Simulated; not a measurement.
# C2H7InN at 11 levels of theory: results, times and hardware

C2H7InN (SMILES [CH2][N](C)[InH2]) has 11 atoms, and is taken here as neutral and with spin multiplicity 2. A run at the CCSD(T)/def2-SVP level (103 basis functions) finished in 8.5 s, on 4 threads of an AMD EPYC 9R45 (Zen 5). Every run below took under ten seconds.

Neighbour distances: In–N 2.38 Å, C–N 1.26 to 1.44 Å, In–H 1.76 Å, C–H 1.09 Å. Single points, computed with an electronic-structure code. Settings: unrestricted; core potential. Each run used 4 threads of an AMD EPYC 9R45 (Zen 5).

| Method | Basis | Energy (hartree) | Correlation energy (hartree) | Dipole (D) | Wall time | Notes |
| --- | --- | --- | --- | --- | --- | --- |
| LDA | def2-TZVPP (241 functions) | −323.75146 | – | – | 0.90 s |  |
| BLYP-D4 | def2-TZVPP (241 functions) | −325.20172 | – | – | 1.6 s |  |
| B97M-V | def2-TZVPP (241 functions) | −325.28777 | – | – | 5.5 s |  |
| r²SCAN-D4 | def2-TZVPP (241 functions) | −325.28211 | – | 4.67 | 3.0 s | also forces |
| HSE06-D4 | def2-TZVPP (241 functions) | −325.11992 | – | – | 2.5 s |  |
| PBE0-D4 | def2-TZVPP (241 functions) | −325.12987 | – | – | 2.2 s |  |
| r²SCAN0-D4 | def2-TZVPP (241 functions) | −325.23191 | – | – | 3.5 s |  |
| PBE-QIDH | def2-TZVPP (241 functions) | −324.89692 | – | – | 6.5 s | 7 frozen orbitals |
| MP2 | def2-TZVPP (241 functions) | −324.29141 | −0.82884 | – | 3.9 s | 7 frozen orbitals |
| RPA@PBE | def2-TZVPP (241 functions) | −324.74403 | −1.34461 | – | 4.0 s | 7 frozen orbitals |
| CCSD(T) | def2-SVP (103 functions) | −323.90838 | −0.60309 | – | 8.5 s | 7 frozen orbitals |

No ratio to LDA/def2-TZVPP is drawn for the higher levels, because of different settings or searches for a lower state.

The CCSD(T)/def2-SVP run was launched with `dft run in.yaml --threads 4 --pin off --events-out ev --progress --plain --max-ram 10444MiB`.

Times are wall-clock times, each measured once on a shared host, where other jobs can slow it. The program was a development build of December 2026, and later builds may differ in speed. Unless noted, its times include a search for a lower state from other starts. Results belong to these settings; their convergence is not shown here.
